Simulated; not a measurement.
# Timings for CH7Si2: PBE, CCSD(T) and more

CH7Si2 (SMILES C[SiH2][SiH2+]) has 10 atoms, and is taken here with a charge of +1 and with spin multiplicity 1. A run at the CCSD(T)/def2-TZVPP level (213 basis functions) finished in 62 s, on 2 threads of an Intel Xeon Platinum 8175M (Skylake). Every run below took under five minutes.

Neighbour distances: Si–Si 2.36 Å, Si–C 1.85 Å, Si–H 1.48 to 1.49 Å, C–H 1.09 Å. Single points, run with an electronic-structure code. Settings: def2-TZVPP (213 functions). Each run used 2 threads of an Intel Xeon Platinum 8175M (Skylake).

| Method | Energy (hartree) | Correlation energy (hartree) | HOMO–LUMO gap (eV) | Wall time | Notes |
| --- | --- | --- | --- | --- | --- |
| PBE-D4 | −620.65360 | – | – | 3.3 s |  |
| r²SCAN-D4 | −620.93166 | – | – | 6.0 s |  |
| B3LYP-D4 | −621.07620 | – | – | 4.4 s |  |
| PBE0-D4 | −620.72119 | – | 4.98 | 6.0 s |  |
| ωB97M-V | −620.93202 | – | – | 14 s |  |
| CCSD(T) | −620.02646 | −0.47045 | – | 62 s | 11 frozen orbitals |

With matching settings and hardware, r²SCAN-D4 took about 1.8 times as long as PBE-D4, ωB97M-V about 4.1 times and CCSD(T) about 19 times.

The CCSD(T) run was launched with `dft run in.yaml --threads 2 --pin off --events-out ev --progress --plain --max-ram 4352MiB`.

Times are wall-clock times, each measured once on a shared host, where other jobs can slow it. The times of the program are those of a development build of December 2026. Unless noted, its times include a search for a lower state from other starts. The results hold for the settings shown, and need not be converged.
